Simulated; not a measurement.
# How long does r²SCAN take for SiNH2O?

SiNH2O (SMILES [N]=[SiH]O) has 5 atoms, and is taken here as neutral and with spin multiplicity 2. A run at the r²SCAN-D4/def2-SVP level (56 basis functions) took 2.6 s, on 1 thread of an Arm Neoverse V1. Every run below took under ten seconds.

Neighbour distances: Si–O 1.62 Å, Si–N 1.62 Å, Si–H 1.44 Å, O–H 0.95 Å. Single points, run with an electronic-structure code. Settings: unrestricted. Hardware for each run: 1 thread of an Arm Neoverse V1.

| Method | Basis | Energy (hartree) | Wall time | Notes |
| --- | --- | --- | --- | --- |
| r²SCAN-D4 | def2-SVP (56 functions) | −420.30528 | 2.6 s | no search from other starts |
| HF | STO-3G (21 functions) | −414.24605 | 0.23 s |  |

No cost ratio is given, since the runs differ in settings. ⟨S²⟩ of the unrestricted determinant reaches 1.29, against 0.75 for a pure spin state.

The r²SCAN-D4/def2-SVP run was launched with `dft run input.yaml --threads 1 --pin off --max-ram 2610MiB --events-out events.jsonl --progress --plain --runs-dir runs`.

Times are wall-clock times, each measured once on a shared host, where other jobs can slow it. The program was a development build of December 2026, and later builds may differ in speed. Unless noted, its times include a search for a lower state from other starts. The results hold for the settings shown, and need not be converged.
